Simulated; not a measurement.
# Si2NHCl: results and run times by method

Si2NHCl has 5 atoms, and is taken here with a charge of −1 and with spin multiplicity 1. A run at the r²SCAN-D4/def2-SVPD level (103 basis functions) finished in 5.4 s, on 1 thread of an Arm Neoverse N1. Every run below took under ten seconds.

Neighbour distances: Si–Cl 2.66 Å, Si–Si 2.17 Å, Si–N 1.64 Å, N–H 1.02 Å. Single points, run with an electronic-structure code. Each run used 1 thread of an Arm Neoverse N1.

| Method | Basis | Energy (hartree) | HOMO–LUMO gap (eV) | Wall time | Notes |
| --- | --- | --- | --- | --- | --- |
| r²SCAN-D4 | def2-SVPD (103 functions) | −1094.09038 | 1.08 | 5.4 s | no search from other starts |
| HF | STO-3G (33 functions) | −1079.83036 | – | 0.45 s |  |

No cost ratio is given, since the runs differ in settings.

The r²SCAN-D4/def2-SVPD run was launched with `dft run input.yaml --threads 1 --pin off --max-ram 2610MiB --events-out events.jsonl --progress --plain --runs-dir runs`.

Times are wall-clock times, each measured once on a host shared with other jobs, which makes it rough. The times of the program are those of a development build of December 2026. Unless noted, its times include a search for a lower state from other starts. The results hold for the settings shown, and need not be converged.
